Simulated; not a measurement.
# C2H5BO2: results and run times by method

C2H5BO2 has 10 atoms, and is taken here with a charge of −1 and with spin multiplicity 2. A run at the BHLYP/pcseg-2 level (220 basis functions) took 6.0 s, on 4 threads of an Arm Neoverse V1. Every run below took under ten seconds.

Neighbour distances include: C–O 1.19 to 1.38 Å, B–O 1.36 Å, C–C 1.49 Å, C–H 1.09 Å. Single points, run with an electronic-structure code. Settings: unrestricted. Each one ran with 4 threads of an Arm Neoverse V1.

| Method | Basis | Energy (hartree) | Wall time | Notes |
| --- | --- | --- | --- | --- |
| r²SCAN-D4 | STO-3G (30 functions) | −250.93842 | 0.85 s | also forces |
| BHLYP | pcseg-2 (220 functions) | −254.49068 | 6.0 s |  |

No cost ratio is given, since the runs differ in settings.

The BHLYP/pcseg-2 run was launched with `dft run in.yaml --threads 4 --pin off --events-out ev --progress --plain --max-ram 10444MiB`.

Times are wall-clock times, each measured once on a host shared with other jobs, which makes it rough. The times of the program are those of a development build of December 2026. Unless noted, its times include a search for a lower state from other starts. Results belong to these settings; their convergence is not shown here.
